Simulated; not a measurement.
# C7H9N: results and run times by method

C7H9N (SMILES N#CC1C=CCCC1) has 17 atoms, and is taken here as neutral and with spin multiplicity 1. A run at the CCSD(T)/def2-TZVPP level (374 basis functions) needed 22 s, on one NVIDIA H100 GPU and 2 threads of an AMD EPYC 7R13 (Zen 3). Every run below took under a minute.

Neighbour distances: C–N 1.15 Å, C–C 1.33 to 1.53 Å, C–H 1.08 to 1.10 Å. Single points, run with an electronic-structure code. Each one ran with one NVIDIA H100 GPU and 2 threads of an AMD EPYC 7R13 (Zen 3).

| Method | Basis | Energy (hartree) | Correlation energy (hartree) | HOMO–LUMO gap (eV) | Dipole (D) | Wall time | Notes |
| --- | --- | --- | --- | --- | --- | --- | --- |
| LDA | def2-TZVPP (374 functions) | −324.02589 | – | 5.28 | – | 1.8 s |  |
| revPBE-D4 | def2-TZVPP (374 functions) | −326.96085 | – | 5.39 | – | 1.9 s |  |
| B97M-V | def2-TZVPP (374 functions) | −327.01178 | – | 5.88 | – | 2.9 s |  |
| r²SCAN-D4 | def2-TZVPP (374 functions) | −326.81321 | – | 5.78 | 4.35 | 2.5 s | also forces |
| BHLYP-D4 | def2-TZVPP (374 functions) | −326.82235 | – | 9.62 | – | 2.6 s |  |
| HSE06-D4 | def2-TZVPP (374 functions) | −326.60399 | – | 6.74 | – | 1.9 s |  |
| PBE0-D4 | def2-TZVPP (374 functions) | −326.62403 | – | 7.52 | – | 2.4 s |  |
| B2PLYP | def2-TZVPP (374 functions) | −326.71930 | – | – | – | 4.3 s | 8 frozen orbitals |
| MP2 | def2-QZVPP (726 functions) | −326.29201 | −1.40990 | – | – | 5.5 s | 8 frozen orbitals |
| RPA@PBE | def2-TZVPP (374 functions) | −326.92922 | −2.13467 | – | – | 4.8 s | 8 frozen orbitals |
| CCSD(T) | def2-TZVPP (374 functions) | −326.30528 | −1.43686 | – | – | 22 s | 8 frozen orbitals |

No ratio to LDA/def2-TZVPP is drawn for the higher levels, because of different settings or a GPU on a shared host.

The CCSD(T)/def2-TZVPP run was launched with `dft run in.yaml --threads 2 --pin off --events-out ev --progress --plain --max-ram 20480MiB --backend cuda --devices 0, --max-vram 18GiB`.

Each time is the wall time of a single run on a shared host, where other jobs can slow it. Other jobs may have used the GPU too. The program was a development build of December 2026, and later builds may differ in speed. Unless noted, its times include a search for a lower state from other starts. Results belong to these settings; their convergence is not shown here.
